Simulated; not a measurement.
# VH3O4 at 3 levels of theory: results, times and hardware

VH3O4 has 8 atoms, and is taken here as neutral and with spin multiplicity 3, which need not be its ground state. A run at the PBE0-D4/def2-TZVP level (187 basis functions) finished in 27 s, on 4 threads of an Arm Neoverse N1. Every run below took under a minute.

Neighbour distances: V–O 1.55 to 1.75 Å, O–H 0.96 Å. Single points, computed with an electronic-structure code. Settings: def2-TZVP (187 functions); unrestricted; no search from other starts. Each run used 4 threads of an Arm Neoverse N1.

| Method | Energy (hartree) | Wall time | Notes |
| --- | --- | --- | --- |
| PBE-D4 | −1246.35335 | 15 s | started from an earlier run |
| r²SCAN-D4 | −1246.70136 | 33 s | started from an earlier run |
| PBE0-D4 | −1246.31240 | 27 s |  |

No ratio to PBE-D4 is drawn for r²SCAN-D4 or PBE0-D4, because of different settings or a start from an earlier run.

The PBE0-D4 run was launched with `dft run in.yaml --threads 4 --pin off --events-out ev --progress --plain --max-ram 3916MiB`.

Each time is the wall time of a single run on a shared host, where other jobs can slow it. The program was a development build of December 2026, and later builds may differ in speed. Results belong to these settings; their convergence is not shown here.
